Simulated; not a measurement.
# The cost of calculations on MoSe

The system is a crystal of composition MoSe. A relaxation of cell and atoms at the r²SCAN+U level (4 atoms, 6×6×4 k mesh) took 3.2 min, on 1 thread of an Intel Xeon Platinum 8488C (Sapphire Rapids). Every run below took under five minutes.

Starting cell: 4 atoms, space group P6_3/mmc, edges of 3.631, 3.631 and 5.628 Å, angles of 90°, 90° and 120°, 16.07 Å³ per atom. Relaxations of cell and atoms, run with an electronic-structure code. Further output: populations. Settings: a 6×6×4 k mesh; spin-polarised.

| Method | Basis | Relaxed volume (Å³/atom) | Gap (eV) | Net moment (μB) | Wall time | Hardware | Notes |
| --- | --- | --- | --- | --- | --- | --- | --- |
| PBE | PAW, 420 eV | 17.00 | none | 0.00 | 2.0 min | 1 thread, AMD EPYC 7R43 (Zen 3) |  |
| PBEsol | PAW, 420 eV | 16.36 | none | 0.00 | 1.8 min | 1 thread, AMD EPYC (Zen 3) |  |
| r²SCAN+U | PAW, 500 eV | 23.61 | none | 8.00 | 3.2 min | 1 thread, Intel Xeon Platinum 8488C (Sapphire Rapids) | U = 4.38 eV on Mo |

No ratio to PBE is drawn for r²SCAN+U, since the runs differ in hardware and settings.

The r²SCAN+U run was launched with `dft run input.yaml --threads 1 --pin off --max-ram 2560MiB --backend cpu --events-out ev --progress --plain --runs-dir out`.

Times are wall-clock times, each measured once on a shared host, where other jobs can slow it. The program was a development build of December 2026, and later builds may differ in speed. With spin, its times can include a search for a lower state. Some runs may not have reached the lowest state. Results belong to these settings; their convergence is not shown here.
